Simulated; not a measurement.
# Si2PNH8 at 2 levels of theory: results, times and hardware

Si2PNH8 (SMILES [SiH3][SiH2]NP) has 12 atoms, and is taken here as neutral and with spin multiplicity 1. A run at the r²SCAN-D4/def2-SVP level (108 basis functions) needed 3.9 s, on 1 thread of an Arm Neoverse V2. Every run below took under ten seconds.

Neighbour distances include: Si–Si 2.31 Å, P–N 1.69 Å, Si–N 1.75 Å, P–H 1.41 Å. Single points, run with an electronic-structure code. Each one ran with 1 thread of an Arm Neoverse V2.

| Method | Basis | Energy (hartree) | Wall time | Notes |
| --- | --- | --- | --- | --- |
| r²SCAN-D4 | def2-SVP (108 functions) | −979.45180 | 3.9 s | no search from other starts |
| HF | STO-3G (40 functions) | −966.53591 | 0.24 s |  |

No cost ratio is given, since the runs differ in settings.

The r²SCAN-D4/def2-SVP run was launched with `dft run input.yaml --threads 1 --pin off --max-ram 2610MiB --events-out events.jsonl --progress --plain --runs-dir runs`.

Each time is the wall time of a single run on a shared host, where other jobs can slow it. The times of the program are those of a development build of December 2026. Unless noted, its times include a search for a lower state from other starts. The results hold for the settings shown, and need not be converged.
